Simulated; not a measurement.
# Si2NH2 at 6 levels of theory: results, times and hardware

Si2NH2 (SMILES N#[Si][SiH2]) has 5 atoms, and is taken here as neutral and with spin multiplicity 2. A run at the CCSD(T)/def2-TZVPP level (143 basis functions) finished in 52 s, on 2 threads of an Arm Neoverse V1. Every run below took under a minute.

Neighbour distances: Si–Si 2.27 Å, Si–N 1.60 Å, Si–H 1.49 Å. Single points, computed with an electronic-structure code. Settings: def2-TZVPP (143 functions); unrestricted. Each one ran with 2 threads of an Arm Neoverse V1.

| Method | Energy (hartree) | Correlation energy (hartree) | Wall time | Notes |
| --- | --- | --- | --- | --- |
| PBE-D4 | −634.47989 | – | 3.9 s |  |
| r²SCAN-D4 | −634.74716 | – | 8.5 s |  |
| B3LYP-D4 | −634.87464 | – | 5.5 s |  |
| PBE0-D4 | −634.51716 | – | 6.0 s |  |
| ωB97M-V | −634.75635 | – | 21 s |  |
| CCSD(T) | −633.82277 | −0.43334 | 52 s | 11 frozen orbitals |

No ratio to PBE-D4 is drawn for the higher levels, because of different settings or searches for a lower state. ⟨S²⟩ of the unrestricted determinant reaches 1.88, against 0.75 for a pure spin state. The T1 diagnostic reaches 0.088, so coupled cluster is less dependable here than usual.

The CCSD(T) run was launched with `dft run in.yaml --threads 2 --pin off --events-out ev --progress --plain --max-ram 4352MiB`.

Each time is the wall time of a single run on a host shared with other jobs, which makes it rough. The times of the program are those of a development build of December 2026. Unless noted, its times include a search for a lower state from other starts. The results hold for the settings shown, and need not be converged.
